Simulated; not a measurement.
How long does CCSD(T) take for Sn2F4?

Sn2F4 has 6 atoms, and is taken here as neutral and with spin multiplicity 3, which need not be its ground state. A run at the CCSD(T)/def2-SVP level (108 basis functions) finished in 20 s, on 4 threads of an AMD EPYC 9R45 (Zen 5), building on an earlier run. Every run below took under a minute.

Neighbour distances: Sn–Sn 3.45 Å, Sn–F 1.95 to 2.18 Å. Single points, run with an electronic-structure code. Settings: unrestricted; no search from other starts; core potential; started from an earlier run. Each run used 4 threads of an AMD EPYC 9R45 (Zen 5).

Method     Basis                      Energy (hartree)  Correlation energy (hartree)  Wall time  Notes
PBE-D4     def2-TZVP (224 functions)  −827.90120        –                             1.2 s
revPBE-D4  def2-TZVP (224 functions)  −828.23690        –                             1.2 s
r²SCAN-D4  def2-TZVP (224 functions)  −828.27353        –                             2.5 s
PBE0-D4    def2-TZVP (224 functions)  −827.89496        –                             2.6 s
ωB97M-V    def2-TZVP (224 functions)  −828.07947        –                             5.0 s
MP2        def2-TZVP (224 functions)  −826.34315        −1.59261                      2.6 s      12 frozen orbitals
CCSD(T)    def2-SVP (108 functions)   −825.17442        −0.95254                      20 s       12 frozen orbitals

No ratio to PBE-D4/def2-TZVP is drawn for the higher levels, because of different settings or a start from an earlier run.

The CCSD(T)/def2-SVP run was launched with:
    dft run in.yaml --threads 4 --pin off --events-out ev --progress --plain --max-ram 4787MiB

Times are wall-clock times, each measured once on a shared host, where other jobs can slow it. The program was a development build of December 2026, and later builds may differ in speed. Results belong to these settings; their convergence is not shown here.
